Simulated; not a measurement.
# How long does HSE06 take for AuSn5?

AuSn5 has 6 atoms, and is taken here with a charge of +1 and with spin multiplicity 3, which need not be its ground state. A run at the HSE06-D4/def2-TZVP level (290 basis functions) needed 3.4 min, on 6 threads of an Intel Xeon at 2.5 GHz, building on an earlier run.

Neighbour distances: Au–Sn 2.75 to 2.90 Å, Sn–Sn 2.83 to 3.24 Å. Single points, computed with an electronic-structure code. Settings: def2-TZVP (290 functions); unrestricted; no search from other starts; core potential. Each one ran with 6 threads of an Intel Xeon at 2.5 GHz.

| Method | Energy (hartree) | Wall time | Notes |
| --- | --- | --- | --- |
| PBE-D4 | −1207.31630 | 37 s | started from an earlier run |
| HSE06-D4 | −1207.27741 | 3.4 min | started from an earlier run |
| PBE0-D4 | −1207.28188 | 4.5 min |  |

No ratio to PBE-D4 is drawn for HSE06-D4 or PBE0-D4, because of different settings or a start from an earlier run.

The HSE06-D4 run was launched with `dft run in.yaml --threads 6 --pin off --events-out ev --progress --plain --max-ram 7833MiB`.

Each time is the wall time of a single run on a shared host, where other jobs can slow it. The times of the program are those of a development build of December 2026. The results hold for the settings shown, and need not be converged.
